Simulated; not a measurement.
Timings for C3H5Mg: PBE0, CCSD(T) and more

C3H5Mg (SMILES [CH2]1[CH]2[CH2][Mg]12) has 9 atoms, and is taken here as neutral and with spin multiplicity 2. A run at the CCSD(T)/def2-SVP level (85 basis functions) took 12 s, on 2 threads of an Arm Neoverse V2. Every run below took under a minute.

Neighbour distances: Mg–C 2.31 to 2.33 Å, C–C 1.42 Å, C–H 1.10 to 1.11 Å. Single points, run with an electronic-structure code. Settings: unrestricted. Each one ran with 2 threads of an Arm Neoverse V2.

Method   Basis                       Energy (hartree)  Correlation energy (hartree)  Dipole (D)  Wall time  Notes
PBE0     def2-TZVPD (191 functions)  −317.13568        –                             0.72        6.3 s      also forces
MP2      def2-TZVPP (195 functions)  −316.80252        −0.69367                      –           6.6 s      4 frozen orbitals
CCSD(T)  def2-SVP (85 functions)     −316.40245        −0.49637                      –           12 s       4 frozen orbitals

No ratio to PBE0/def2-TZVPD is drawn for MP2/def2-TZVPP or CCSD(T)/def2-SVP, since the runs differ in settings.

The CCSD(T)/def2-SVP run was launched with:
    dft run input.yaml --threads 2 --pin off --max-ram 4350MiB --events-out events.jsonl --progress --plain --runs-dir runs

Times are wall-clock times, each measured once on a host shared with other jobs, which makes it rough. The times of the program are those of a development build of December 2026. Unless noted, its times include a search for a lower state from other starts. The results hold for the settings shown, and need not be converged.
